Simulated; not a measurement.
Timings for C2H9BO3Si2: r²SCAN, CCSD(T) and more

C2H9BO3Si2 (SMILES [SiH3]OB1OCC[SiH2]O1) has 17 atoms, and is taken here as neutral and with spin multiplicity 1. A run at the CCSD(T)/def2-SVP level (165 basis functions) finished in 53 s, on 4 threads of an Arm Neoverse V2.

Neighbour distances include: Si–O 1.67 to 1.68 Å, Si–C 1.88 Å, C–O 1.41 Å, B–O 1.36 to 1.37 Å. Single points, computed with an electronic-structure code. Each run used 4 threads of an Arm Neoverse V2.

Method   Basis                       Energy (hartree)  Correlation energy (hartree)  Wall time  Notes
MP2      def2-TZVPP (396 functions)  −909.90097        −1.36729                      12 s       16 frozen orbitals
CCSD(T)  def2-SVP (165 functions)    −909.12059        −1.19130                      53 s       16 frozen orbitals

No cost ratio is given, since the runs differ in settings.

Another geometry was used too. Neighbour distances include: Si–O 1.61 to 1.62 Å, Si–C 1.91 Å, C–O 1.42 Å, B–O 1.33 to 1.36 Å. Single point, computed with an electronic-structure code. Settings: def2-SVP (165 functions); no search from other starts. r²SCAN-D4 took 2.3 s on 4 threads of an Arm Neoverse V2. Result: energy −910.69408 hartree.

The CCSD(T)/def2-SVP run was launched with:
    dft run input.yaml --threads 4 --pin off --max-ram 7830MiB --events-out events.jsonl --progress --plain --runs-dir runs

Each time is the wall time of a single run on a shared host, where other jobs can slow it. The program was a development build of December 2026, and later builds may differ in speed. Unless noted, its times include a search for a lower state from other starts. Results belong to these settings; their convergence is not shown here.
